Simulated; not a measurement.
# The cost of calculations on C2H9ClOSi2

C2H9ClOSi2 (SMILES C[SiH](C)O[SiH2]Cl) has 15 atoms, and is taken here as neutral and with spin multiplicity 1. A run at the CCSD(T)/def2-SVP level (141 basis functions) took 25 s, on 4 threads of an Arm Neoverse V1.

Neighbour distances include: Si–Cl 2.10 Å, Si–O 1.65 to 1.70 Å, Si–C 1.88 Å, Si–H 1.50 Å. Single points, run with an electronic-structure code. Hardware for each run: 4 threads of an Arm Neoverse V1.
- MP2 (def2-TZVPP, 345 functions; 18 frozen orbitals): 15 s; energy −1194.51140 hartree, correlation energy −1.02619 hartree
- CCSD(T) (def2-SVP, 141 functions; 18 frozen orbitals): 25 s; energy −1193.82647 hartree, correlation energy −0.89657 hartree

No ratio is drawn from the two times, since the runs differ in settings.

Another geometry was used too. Neighbour distances include: Si–Cl 2.01 Å, Si–O 1.61 to 1.64 Å, Si–C 1.90 Å, Si–H 1.45 to 1.47 Å. Single point, computed with an electronic-structure code. Settings: def2-SVP (141 functions); no search from other starts. r²SCAN-D4 took 2.5 s on 4 threads of an Arm Neoverse V1. Result: energy −1195.57902 hartree.

The CCSD(T)/def2-SVP run was launched with `dft run input.yaml --threads 4 --pin off --max-ram 7830MiB --events-out events.jsonl --progress --plain --runs-dir runs`.

Each time is the wall time of a single run on a host shared with other jobs, which makes it rough. The program was a development build of December 2026, and later builds may differ in speed. Unless noted, its times include a search for a lower state from other starts. The results hold for the settings shown, and need not be converged.
